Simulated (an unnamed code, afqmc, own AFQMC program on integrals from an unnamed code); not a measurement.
# How long does CCSDT(Q) take for GaAlHCl?

GaAlHCl has 4 atoms, and is taken here as neutral and with spin multiplicity 1. A run at the CCSDT(Q)/cc-pVDZ level (68 basis functions) took 75 s in the unnamed code, on 1 thread of an Arm Neoverse V2.

Neighbour distances: Ga–Cl 2.18 Å, Ga–Al 2.73 Å, Al–H 1.64 Å. Single points, computed with the unnamed code.

| Method | Basis | Energy (hartree) | Correlation energy (hartree) | Dipole (D) | Wall time | Hardware | Notes |
| --- | --- | --- | --- | --- | --- | --- | --- |
| BLYP | cc-pVDZ (68 functions) | −2628.15062 | – | – | 5.5 s | 1 thread, Arm Neoverse V2 | unrestricted |
| PBE | cc-pVDZ (68 functions) | −2627.45827 | – | – | 5.5 s | 1 thread, Arm Neoverse V2 | unrestricted |
| r²SCAN | cc-pVDZ (68 functions) | −2627.99733 | – | 1.61 | 17 s | 1 thread, Arm Neoverse V2 | unrestricted; also forces |
| HF | cc-pVDZ (68 functions) | −2625.24538 | – | – | 4.8 s | 1 thread, Arm Neoverse V2 | unrestricted |
| B3LYP | cc-pVDZ (68 functions) | −2628.16493 | – | – | 4.2 s | 1 thread, Arm Neoverse V2 | unrestricted |
| PBE0 | cc-pVDZ (68 functions) | −2627.55497 | – | 1.65 | 6.5 s | 1 thread, Arm Neoverse V2 | unrestricted; also forces |
| r²SCANh | cc-pVDZ (68 functions) | −2627.98359 | – | – | 13 s | 1 thread, Arm Neoverse V2 | unrestricted |
| B2PLYP | cc-pVDZ (68 functions) | −2627.39172 | – | – | 6.5 s | 1 thread, Arm Neoverse V2 | 24 frozen orbitals; unrestricted |
| MP2 | cc-pVDZ (68 functions) | −2625.47287 | −0.22749 | – | 4.5 s | 1 thread, Arm Neoverse V2 | 24 frozen orbitals; unrestricted |
| RPA@PBE | cc-pVDZ (68 functions) | −2625.64779 | −0.44179 | – | 10 s | 1 thread, Arm Neoverse V2 | 24 frozen orbitals; unrestricted |
| MRCISD+Q(8,8) | cc-pVDZ (68 functions) | −2625.52797 | – | – | 42 s | 1 thread, Arm Neoverse V2 | frozen core |
| CCSD(T) | cc-pVTZ (125 functions) | −2625.70582 | −0.36486 | – | 25 s | 1 × NVIDIA H100 + 2 threads, AMD EPYC 7R13 (Zen 3) | 24 frozen orbitals; unrestricted |
| CCSDT | STO-3G (37 functions) | −2595.09608 | −0.09251 | – | 3.5 s | 1 thread, Arm Neoverse V2 | 24 frozen orbitals; density fitting |
| CCSDT(Q) | cc-pVDZ (68 functions) | −2625.53181 | −0.28642 | – | 75 s | 1 thread, Arm Neoverse V2 | 24 frozen orbitals; unrestricted |

No ratio to PBE/cc-pVDZ is drawn for the higher levels, because of different hardware or settings or searches for a lower state. ⟨S²⟩ of the unrestricted determinant reaches 0.47, against 0.00 for a pure spin state. The T1 diagnostic reaches 0.077, so coupled cluster is less dependable here than usual.

Another geometry was used too. Neighbour distances: Ga–Cl 2.19 Å, Ga–Al 2.68 Å, Al–H 1.77 Å. Single point, computed with afqmc (an in-house AFQMC program). Settings: cc-pVDZ (68 functions); unrestricted; 14 correlated electrons; integrals made beforehand. AFQMC/HF (phaseless, with the HF trial state; statistical error 2.03 millihartree) result: energy −2625.53795 hartree.

The CCSDT(Q)/cc-pVDZ run was launched with `dft run in.yaml --threads 1 --pin off --events-out ev --progress --plain --max-ram 2393MiB`.

Each time is the wall time of a single run on a host shared with other jobs, which makes it rough. Other jobs may have used the GPU too. The times of the unnamed code are those of a development build of December 2026. Unless noted, its times include a search for a lower state from other starts. The results hold for the settings shown, and need not be converged.
